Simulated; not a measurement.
# Timings for C12H9NO2Te: HF and r²SCAN

C12H9NO2Te (SMILES [TeH]c1ccncc1C=C1OCc2occc21) has 25 atoms, and is taken here as neutral and with spin multiplicity 1. A run at the r²SCAN-D4/def2-SVP level (281 basis functions) finished in 3.6 s, on 8 threads of an Intel Xeon Platinum 8375C (Ice Lake).

Neighbour distances include: C–Te 2.11 Å, C–O 1.33 to 1.42 Å, C–N 1.32 Å, C–C 1.34 to 1.48 Å. Single points, computed with an electronic-structure code. Each one ran with 8 threads of an Intel Xeon Platinum 8375C (Ice Lake).

| Method | Basis | Energy (hartree) | HOMO–LUMO gap (eV) | Wall time | Notes |
| --- | --- | --- | --- | --- | --- |
| r²SCAN-D4 | def2-SVP (281 functions) | −935.08928 | 3.23 | 3.6 s | no search from other starts; core potential |
| HF | STO-3G (111 functions) | −7202.58308 | – | 1.2 s |  |

No ratio is drawn from the two times, since the runs differ in settings.

The r²SCAN-D4/def2-SVP run was launched with `dft run input.yaml --threads 8 --pin off --max-ram 13920MiB --events-out events.jsonl --progress --plain --runs-dir runs`.

Times are wall-clock times, each measured once on a shared host, where other jobs can slow it. The program was a development build of December 2026, and later builds may differ in speed. Unless noted, its times include a search for a lower state from other starts. The results hold for the settings shown, and need not be converged.
